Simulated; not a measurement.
# How long does r²SCAN take for Si2H4OF?

Si2H4OF has 8 atoms, and is taken here with a charge of −1 and with spin multiplicity 1. A run at the r²SCAN-D4/def2-SVPD level (126 basis functions) took 0.94 s, on 2 threads of an Intel Xeon 6975P-C (Granite Rapids). Every run below took under ten seconds.

Neighbour distances: Si–F 1.66 Å, Si–O 1.53 Å, Si–H 1.48 to 1.53 Å. No bond of normal length joins SiH2OF and SiH2, which come within 2.14 Å. Single points, run with an electronic-structure code. Hardware for each run: 2 threads of an Intel Xeon 6975P-C (Granite Rapids).

| Method | Basis | Energy (hartree) | HOMO–LUMO gap (eV) | Wall time | Notes |
| --- | --- | --- | --- | --- | --- |
| r²SCAN-D4 | def2-SVPD (126 functions) | −756.09507 | 2.47 | 0.94 s | no search from other starts |
| HF | STO-3G (32 functions) | −745.13065 | – | 0.08 s |  |

No ratio is drawn from the two times, since the runs differ in settings.

The r²SCAN-D4/def2-SVPD run was launched with `dft run input.yaml --threads 2 --pin off --max-ram 4350MiB --events-out events.jsonl --progress --plain --runs-dir runs`.

Times are wall-clock times, each measured once on a host shared with other jobs, which makes it rough. The times of the program are those of a development build of December 2026. Unless noted, its times include a search for a lower state from other starts. Results belong to these settings; their convergence is not shown here.
